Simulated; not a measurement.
# Mg2S3 at 7 levels of theory: results, times and hardware

Mg2S3 has 5 atoms, and is taken here as neutral and with spin multiplicity 1. A run at the CCSD(T)/def2-TZVPP level (190 basis functions) finished in 63 s, on 4 threads of an Arm Neoverse V1, building on an earlier run. Every run below took under five minutes.

Neighbour distances: S–S 2.22 Å, Mg–S 2.33 to 2.50 Å, Mg–Mg 2.66 Å. Single points, computed with an electronic-structure code. Settings: no search from other starts; started from an earlier run. Each one ran with 4 threads of an Arm Neoverse V1.

| Method | Basis | Energy (hartree) | Correlation energy (hartree) | HOMO–LUMO gap (eV) | Dipole (D) | Wall time | Notes |
| --- | --- | --- | --- | --- | --- | --- | --- |
| PBE-D4 | def2-TZVP (175 functions) | −1594.17943 | – | 1.47 | 0.66 | 1.9 s | also forces |
| r²SCAN-D4 | def2-TZVP (175 functions) | −1594.80141 | – | 2.03 | – | 4.0 s |  |
| BHLYP-D4 | def2-TZVP (175 functions) | −1594.92731 | – | 4.61 | – | 2.8 s |  |
| PBE0-D4 | def2-TZVP (175 functions) | −1594.30807 | – | 3.17 | – | 2.8 s |  |
| ωB97M-V | def2-TZVP (175 functions) | −1594.84928 | – | 6.53 | – | 8.0 s |  |
| MP2 | def2-TZVP (175 functions) | −1592.89289 | −0.89652 | – | – | 1.7 s | 17 frozen orbitals |
| CCSD(T) | def2-TZVPP (190 functions) | −1592.98546 | −0.98892 | – | – | 63 s | 17 frozen orbitals |

No ratio to PBE-D4/def2-TZVP is drawn for the higher levels, since the runs differ in settings.

The CCSD(T)/def2-TZVPP run was launched with `dft run in.yaml --threads 4 --pin off --events-out ev --progress --plain --max-ram 4787MiB`.

Each time is the wall time of a single run on a host shared with other jobs, which makes it rough. The program was a development build of December 2026, and later builds may differ in speed. The results hold for the settings shown, and need not be converged.
